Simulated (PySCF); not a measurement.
# C3H3O2: results and run times by method

C3H3O2 (SMILES C=CC(=O)[O-]) has 8 atoms, and is taken here with a charge of −1 and with spin multiplicity 1. A run at the PBE0/def2-SVP level (85 basis functions) took 59 s in PySCF, on 1 thread of an Intel Xeon at 2.5 GHz (Skylake/Cascade Lake).

Neighbour distances: C–O 1.24 Å, C–C 1.32 to 1.55 Å, C–H 1.08 to 1.09 Å. Single points, computed with PySCF 2.14.0. Hardware for each run: 1 thread of an Intel Xeon at 2.5 GHz (Skylake/Cascade Lake).

| Method | Basis | Energy (hartree) | Correlation energy (hartree) | HOMO–LUMO gap (eV) | Wall time | Notes |
| --- | --- | --- | --- | --- | --- | --- |
| SVWN5 | def2-SVPD (130 functions) | −264.30967 | – | 2.96 | 87 s | also forces |
| HF | def2-SVP (85 functions) | −264.87262 | – | 13.17 | 15 s | also forces |
| B3LYP | 6-31G* (81 functions) | −266.58230 | – | 4.97 | 60 s | Cartesian functions; also forces |
| M06-2X | def2-SVP (85 functions) | −266.27667 | – | 7.99 | 94 s | also forces |
| PBE0 | def2-SVP (85 functions) | −266.09344 | – | 5.35 | 59 s | also forces |
| MP2 | 6-31G (51 functions) | −265.46623 | −0.50828 | – | 12 s | 5 frozen orbitals; also forces |
| CCSD | 3-21G (51 functions) | −264.09309 | −0.51935 | – | 8.1 s | 5 frozen orbitals |

With matching settings and hardware, PBE0/def2-SVP took about 3.9 times as long as HF/def2-SVP. No ratio to HF/def2-SVP is drawn for B3LYP/6-31G*, MP2/6-31G or CCSD/3-21G, since the runs differ in settings.

The PBE0/def2-SVP run was launched with `OMP_NUM_THREADS=1 python job.py`.

Times are wall-clock times, each measured once on a host shared with other jobs, which makes it rough. Results belong to these settings; their convergence is not shown here.
